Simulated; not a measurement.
# The cost of calculations on La15O24

The system is a supercell of composition La15O24 with a charge of −2 per cell. A run at the HSE06 level (39 atoms, 1×1×1 shifted k mesh) finished in 35 s, on one NVIDIA H100 GPU and 2 threads of an AMD EPYC 7R13 (Zen 3). Every run below took under a minute.

Cell: 39 atoms, edges of 7.881, 7.881 and 12.376 Å, angles of 90°, 90° and 120°, 17.07 Å³ per atom. Single points with forces, run with an electronic-structure code. Settings: spin-polarised; total moment held. Each run used one NVIDIA H100 GPU and 2 threads of an AMD EPYC 7R13 (Zen 3).
- LDA (plane waves to 420 eV with PAW (an earlier set); 1×1×1 shifted mesh): 9.2 s; gap 0.12 eV, largest force 0.348 eV/Å, net moment 1.00 μB
- PBE (plane waves to 420 eV with PAW (an earlier set); 2×2×2 shifted mesh): 12 s; gap 0.13 eV, largest force 0.196 eV/Å, net moment 1.00 μB
- r²SCAN (plane waves to 500 eV with PAW (an earlier set); 1×1×1 shifted mesh): 11 s; gap 0.19 eV, largest force 0.068 eV/Å, net moment 1.00 μB
- HSE06 (plane waves to 420 eV with PAW (an earlier set); 1×1×1 shifted mesh): 35 s; gap 0.60 eV, largest force 0.380 eV/Å, net moment 1.00 μB

No ratio to PBE is drawn for r²SCAN or HSE06, since the runs differ in settings. The gap is 0.48 eV wider with HSE06 than with LDA. At one k point in this cell, the results of HSE06 may be off.

Times are wall-clock times, each measured once on a shared host, where other jobs can slow it. Other jobs may have used the GPU too. The program was a development build of December 2026, and later builds may differ in speed. With spin, its times can include a search for a lower state. Gaps lie between the cell's highest filled and lowest empty level on the k mesh. The 1×1×1 mesh is coarse, and a denser one would cost more. The results hold for the settings shown, and need not be converged.
